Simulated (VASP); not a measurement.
# What PBE and r²SCAN cost for Au2Cd

The system is a crystal of composition Au2Cd. A run at the r²SCAN level (3 atoms, 10×10×10 k mesh) needed 6.1 min in VASP, with 1 MPI rank on an Intel Xeon Platinum 8375C (Ice Lake).

Starting cell: 3 atoms, space group I4/mmm, edges of 5.135 Å, angles of 138.6°, 138.6° and 59.9°, 19.51 Å³ per atom. Relaxation of cell and atoms, run with VASP 6.6.1. Settings: plane waves to 600 eV with PAW (Au, Cd); an 18×18×18 k mesh; no spin polarisation. PBE took 66 min with 1 MPI rank on an AMD EPYC (Zen 5). Result: relaxed volume 19.09 Å³/atom, no gap.

Another cell: 3 atoms, space group I4/mmm, edges of 3.650, 3.650 and 5.134 Å, angles of 69.2°, 69.2° and 90°, 19.72 Å³ per atom. Single point with forces and stress, run with VASP 6.6.1. Settings: plane waves to 550 eV with PAW (Au, Cd); a 10×10×10 k mesh; no spin polarisation. r²SCAN took 6.1 min with 1 MPI rank on an Intel Xeon Platinum 8375C (Ice Lake). Result: no gap, pressure −4.6 GPa, largest force 0.480 eV/Å.

The time of r²SCAN includes a first step with PBE, which took 86 s.

Each step of the r²SCAN run was launched with `mpirun -np 1 vasp_std > vasp.out`.

Times are wall-clock times, each measured once on a shared host, where other jobs can slow it. The results hold for the settings shown, and need not be converged.
